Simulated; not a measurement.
# The cost of calculations on Ga3Se

The system is a crystal of composition Ga3Se. A relaxation of cell and atoms at the r²SCAN level (4 atoms, 16×16×16 k mesh) finished in 6.6 min, on 1 thread of an Intel Xeon 6975P-C (Granite Rapids). Every run below took under ten minutes.

Starting cell: 4 atoms, space group I4/mmm, edges of 5.653 Å, angles of 135.6°, 135.6° and 64.7°, 21.84 Å³ per atom. Relaxations of cell and atoms, run with an electronic-structure code. Settings: a 16×16×16 k mesh; no spin polarisation.

| Method | Basis | Relaxed volume (Å³/atom) | Gap (eV) | Wall time | Hardware |
| --- | --- | --- | --- | --- | --- |
| PBE | PAW, 420 eV | 20.96 | none | 5.5 min | 1 thread, Arm Neoverse V2 |
| r²SCAN | PAW, 500 eV | 20.30 | none | 6.6 min | 1 thread, Intel Xeon 6975P-C (Granite Rapids) |

No cost ratio is given, since the runs differ in hardware and settings.

The r²SCAN run was launched with `dft run input.yaml --threads 1 --pin off --max-ram 2560MiB --backend cpu --events-out ev --progress --plain --runs-dir out`.

Each time is the wall time of a single run on a host shared with other jobs, which makes it rough. The program was a development build of December 2026, and later builds may differ in speed. The results hold for the settings shown, and need not be converged.
